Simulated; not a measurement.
# The cost of calculations on CH3O2

CH3O2 has 6 atoms, and is taken here with a charge of −1 and with spin multiplicity 3, which need not be its ground state. A run at the MP2/def2-QZVPPD level (291 basis functions) finished in 42 s, on 4 threads of an Intel Xeon Platinum 8488C (Sapphire Rapids).

Neighbour distances: C–O 1.31 to 1.38 Å, O–H 0.98 Å, C–H 1.12 Å. Single points, run with an electronic-structure code. Settings: unrestricted. Hardware for each run: 4 threads of an Intel Xeon Platinum 8488C (Sapphire Rapids).

| Method | Basis | Energy (hartree) | Correlation energy (hartree) | Wall time | Notes |
| --- | --- | --- | --- | --- | --- |
| LDA | def2-TZVPPD | −188.89593 | – | 1.9 s |  |
| PBE-D4 | def2-TZVPPD | −190.13471 | – | 4.2 s |  |
| r²SCAN-D4 | def2-TZVPPD | −190.23617 | – | 4.5 s |  |
| B3LYP-D4 | def2-TZVPPD | −190.34065 | – | 3.5 s |  |
| PBE0-D4 | def2-SVPD (90 functions) | −189.89472 | – | 0.91 s |  |
| ωB97M-V | def2-TZVPPD | −190.25238 | – | 16 s |  |
| B2PLYP | def2-TZVPPD | −190.18912 | – | 7.7 s | 3 frozen orbitals |
| MP2 | def2-QZVPPD (291 functions) | −189.98946 | −0.65982 | 42 s | 3 frozen orbitals |
| CCSD(T) | def2-TZVPPD | −189.97907 | −0.66891 | 44 s | 3 frozen orbitals |

No ratio to PBE-D4/def2-TZVPPD is drawn for the higher levels, because of different settings or searches for a lower state.

The MP2/def2-QZVPPD run was launched with `dft run input.yaml --threads 4 --pin off --max-ram 10240MiB --backend cpu --events-out ev --progress --plain --runs-dir out`.

Each time is the wall time of a single run on a shared host, where other jobs can slow it. The program was a development build of December 2026, and later builds may differ in speed. Unless noted, its times include a search for a lower state from other starts. Results belong to these settings; their convergence is not shown here.
